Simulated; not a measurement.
Timings for NO3: PBE and PBE0

NO3 (SMILES O=[N+]([O-])[O-]) has 4 atoms, and is taken here with a charge of −1 and with spin multiplicity 3, which need not be its ground state. A run at the PBE0/def2-TZVPD level (157 basis functions) took 6.3 s, on 2 threads of an Arm Neoverse V2.

Neighbour distances: N–O 1.26 Å. Single point, computed with an electronic-structure code. Settings: def2-TZVPD (157 functions); unrestricted. PBE0 took 6.3 s on 2 threads of an Arm Neoverse V2. Result: energy −280.07131 hartree.

Another geometry was used too. Neighbour distances: N–O 1.25 Å. Single point with forces, run with an electronic-structure code. Settings: 6-31++G** (72 functions); unrestricted. PBE took 2.5 s on 4 threads of an Arm Neoverse V1. Result: energy −279.99310 hartree.

The PBE0/def2-TZVPD run was launched with:
    dft run input.yaml --threads 2 --pin off --max-ram 4350MiB --events-out events.jsonl --progress --plain --runs-dir runs

Times are wall-clock times, each measured once on a host shared with other jobs, which makes it rough. The program was a development build of December 2026, and later builds may differ in speed. Unless noted, its times include a search for a lower state from other starts. The results hold for the settings shown, and need not be converged.
